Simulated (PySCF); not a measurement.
C4H9O2 at 2 levels of theory: results, times and hardware

C4H9O2 (SMILES CC(C)OC[O-]) has 15 atoms, and is taken here with a charge of −1 and with spin multiplicity 1. A run at the ωB97X-D3(BJ)/ma-def2-TZVP level (264 basis functions) took 19 s in PySCF, on 1 thread of an Arm Neoverse V2. Every run below took under a minute.

Neighbour distances: C–O 1.28 to 1.54 Å, C–C 1.52 to 1.53 Å, C–H 1.10 to 1.14 Å. Single points, run with PySCF 2.14.0 (with in-house routines). Settings: density fitting. Each run used 1 thread of an Arm Neoverse V2.

Method        Basis                         Energy (hartree)  HOMO–LUMO gap (eV)  Wall time  Notes
HF            def2-SVP (129 functions)      −306.24348        13.55               1.8 s      continuum solvent, tetrahydrofuran
ωB97X-D3(BJ)  ma-def2-TZVP (264 functions)  −308.52920        6.70                19 s

No cost ratio is given, since the runs differ in settings.

Each time is the wall time of a single run on a shared host, where other jobs can slow it. Results belong to these settings; their convergence is not shown here.
